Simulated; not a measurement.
# Timings for AlSiH2OF: HF and r²SCAN

AlSiH2OF has 6 atoms, and is taken here as neutral and with spin multiplicity 1. A run at the r²SCAN-D4/def2-SVP level (74 basis functions) finished in 5.7 s, on 1 thread of an Intel Xeon at 2.5 GHz (Skylake/Cascade Lake). Every run below took under ten seconds.

Neighbour distances: Al–Si 2.33 Å, Al–O 1.70 Å, F–H 0.96 Å, O–H 0.96 Å. No bond of normal length joins AlSiHO and HF, which come within 1.71 Å. Single points, computed with an electronic-structure code. Each run used 1 thread of an Intel Xeon at 2.5 GHz (Skylake/Cascade Lake).
- r²SCAN-D4 (def2-SVP, 74 functions; no search from other starts): 5.7 s; energy −707.67322 hartree
- HF (STO-3G, 30 functions): 1.1 s; energy −697.41176 hartree

No cost ratio is given, since the runs differ in settings.

The r²SCAN-D4/def2-SVP run was launched with `dft run input.yaml --threads 1 --pin off --max-ram 2610MiB --events-out events.jsonl --progress --plain --runs-dir runs`.

Times are wall-clock times, each measured once on a host shared with other jobs, which makes it rough. The program was a development build of December 2026, and later builds may differ in speed. Unless noted, its times include a search for a lower state from other starts. The results hold for the settings shown, and need not be converged.
